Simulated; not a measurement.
# The cost of calculations on NHSO2

NHSO2 (SMILES O=[N+]([O-])S) has 5 atoms, and is taken here as neutral and with spin multiplicity 1. A run at the r²SCAN-D4/def2-SVP level (65 basis functions) needed 2.2 s, on 1 thread of an Intel Xeon at 2.5 GHz (Skylake/Cascade Lake). Every run below took under ten seconds.

Neighbour distances: N–S 1.81 Å, N–O 1.19 Å, S–H 1.34 Å. Single points, computed with an electronic-structure code. Each run used 1 thread of an Intel Xeon at 2.5 GHz (Skylake/Cascade Lake).

| Method | Basis | Energy (hartree) | Wall time | Notes |
| --- | --- | --- | --- | --- |
| r²SCAN-D4 | def2-SVP (65 functions) | −603.47508 | 2.2 s | no search from other starts |
| HF | STO-3G (25 functions) | −594.99522 | 0.27 s |  |

No ratio is drawn from the two times, since the runs differ in settings.

The r²SCAN-D4/def2-SVP run was launched with `dft run input.yaml --threads 1 --pin off --max-ram 2610MiB --events-out events.jsonl --progress --plain --runs-dir runs`.

Times are wall-clock times, each measured once on a shared host, where other jobs can slow it. The times of the program are those of a development build of December 2026. Unless noted, its times include a search for a lower state from other starts. The results hold for the settings shown, and need not be converged.
